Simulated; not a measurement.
# The cost of calculations on Ca20

Ca20 has 20 atoms, and is taken here as neutral and with spin multiplicity 1. A run at the PBE0-DH/cc-pVDZ level (540 basis functions) took 2.1 min, on one NVIDIA H100 GPU and 2 threads of an AMD EPYC 7R13 (Zen 3). Every run below took under five minutes.

Neighbour distances: Ca–Ca 3.51 to 4.36 Å. Single points, computed with an electronic-structure code. Settings: density fitting. Hardware for each run: one NVIDIA H100 GPU and 2 threads of an AMD EPYC 7R13 (Zen 3).

| Method | Basis | Energy (hartree) | Dipole (D) | Wall time | Notes |
| --- | --- | --- | --- | --- | --- |
| PBE0 | 6-31G* (640 functions) | −13547.53695 | 0.93 | 49 s | no search from other starts; also forces |
| PBE0-DH | cc-pVDZ (540 functions) | −13547.72979 | – | 2.1 min | 100 frozen orbitals |

No ratio is drawn from the two times, since the runs differ in settings.

The PBE0-DH/cc-pVDZ run was launched with `dft run in.yaml --threads 2 --pin off --events-out ev --progress --plain --max-ram 32768MiB --backend cuda --devices 0, --max-vram 18GiB`.

Each time is the wall time of a single run on a shared host, where other jobs can slow it. Other jobs may have used the GPU too. The times of the program are those of a development build of December 2026. Unless noted, its times include a search for a lower state from other starts. Results belong to these settings; their convergence is not shown here.
